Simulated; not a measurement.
# AlSiNH6Cl: results and run times by method

AlSiNH6Cl (SMILES [NH3+][Al]([SiH3])[Cl]) has 10 atoms, and is taken here with a charge of +1 and with spin multiplicity 1. A run at the CCSD(T)/def2-SVP level (98 basis functions) took 2.3 s, on 2 threads of an Intel Xeon 6975P-C (Granite Rapids). Every run below took under ten seconds.

Neighbour distances include: Al–Cl 2.08 Å, Al–Si 2.44 Å, Al–N 2.02 Å, Si–H 1.49 Å. Single points, run with an electronic-structure code. Hardware for each run: 2 threads of an Intel Xeon 6975P-C (Granite Rapids).

| Method | Basis | Energy (hartree) | Correlation energy (hartree) | HOMO–LUMO gap (eV) | Wall time | Notes |
| --- | --- | --- | --- | --- | --- | --- |
| PBE0 | def2-TZVPD (223 functions) | −1049.93705 | – | 6.33 | 4.5 s | also forces |
| MP2 | def2-TZVPP (241 functions) | −1048.83234 | −0.59927 | – | 2.9 s | 16 frozen orbitals |
| CCSD(T) | def2-SVP (98 functions) | −1048.35470 | −0.53392 | – | 2.3 s | 16 frozen orbitals |

No ratio to PBE0/def2-TZVPD is drawn for MP2/def2-TZVPP or CCSD(T)/def2-SVP, since the runs differ in settings.

Another geometry was used too. Neighbour distances include: Al–Cl 2.00 Å, Al–Si 2.43 Å, Al–N 2.13 Å, Si–H 1.47 to 1.49 Å. Single point, computed with an electronic-structure code. Settings: def2-SVP (98 functions); no search from other starts. r²SCAN-D4 took 0.98 s on 2 threads of an Intel Xeon 6975P-C (Granite Rapids). Result: energy −1049.86093 hartree, HOMO–LUMO gap 5.18 eV.

The CCSD(T)/def2-SVP run was launched with `dft run input.yaml --threads 2 --pin off --max-ram 4350MiB --events-out events.jsonl --progress --plain --runs-dir runs`.

Times are wall-clock times, each measured once on a host shared with other jobs, which makes it rough. The times of the program are those of a development build of December 2026. Unless noted, its times include a search for a lower state from other starts. Results belong to these settings; their convergence is not shown here.
